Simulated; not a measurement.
# What HF and r²SCAN cost for CH10GeSSi2

CH10GeSSi2 (SMILES [SiH3]S[CH2][GeH2][SiH3]) has 15 atoms, and is taken here as neutral and with spin multiplicity 1. A run at the r²SCAN-D4/def2-SVP level (150 basis functions) took 3.9 s, on 4 threads of an Arm Neoverse N1. Every run below took under ten seconds.

Neighbour distances include: Ge–Si 2.35 Å, Ge–C 1.99 Å, Si–S 2.13 Å, C–S 1.83 Å. Single points, run with an electronic-structure code. Hardware for each run: 4 threads of an Arm Neoverse N1.
- r²SCAN-D4 (def2-SVP, 150 functions; no search from other starts): 3.9 s; energy −3097.59191 hartree
- HF (STO-3G, 60 functions): 0.44 s; energy −3059.42186 hartree

No ratio is drawn from the two times, since the runs differ in settings.

The r²SCAN-D4/def2-SVP run was launched with `dft run input.yaml --threads 4 --pin off --max-ram 7830MiB --events-out events.jsonl --progress --plain --runs-dir runs`.

Times are wall-clock times, each measured once on a shared host, where other jobs can slow it. The times of the program are those of a development build of December 2026. Unless noted, its times include a search for a lower state from other starts. Results belong to these settings; their convergence is not shown here.
